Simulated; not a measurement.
# The cost of calculations on C9O9Ru3Se2

C9O9Ru3Se2 has 23 atoms, and is taken here with a charge of +1 and with spin multiplicity 2. A run at the PBE0-D4/def2-TZVP level (774 basis functions) finished in 12 s, on one NVIDIA H100 GPU and 2 threads of an AMD EPYC 7R13 (Zen 3), building on an earlier run. Every run below took under a minute.

Neighbour distances: Ru–Ru 2.92 to 3.55 Å, Ru–Se 2.53 to 2.54 Å, Ru–C 1.87 to 1.92 Å, C–O 1.15 to 1.16 Å. Single points, run with an electronic-structure code. Settings: def2-TZVP (774 functions); unrestricted; no search from other starts; density fitting; core potential; started from an earlier run. Each one ran with one NVIDIA H100 GPU and 2 threads of an AMD EPYC 7R13 (Zen 3).
- PBE-D4: 7.5 s; energy −6106.91227 hartree
- PBE0-D4: 12 s; energy −6106.79980 hartree

No cost ratio is given, because of a start from an earlier run.

The PBE0-D4 run was launched with `dft run in.yaml --threads 2 --pin off --events-out ev --progress --plain --max-ram 22528MiB --backend cuda --devices 0, --max-vram 18GiB`.

Times are wall-clock times, each measured once on a host shared with other jobs, which makes it rough. Other jobs may have used the GPU too. The program was a development build of December 2026, and later builds may differ in speed. Results belong to these settings; their convergence is not shown here.
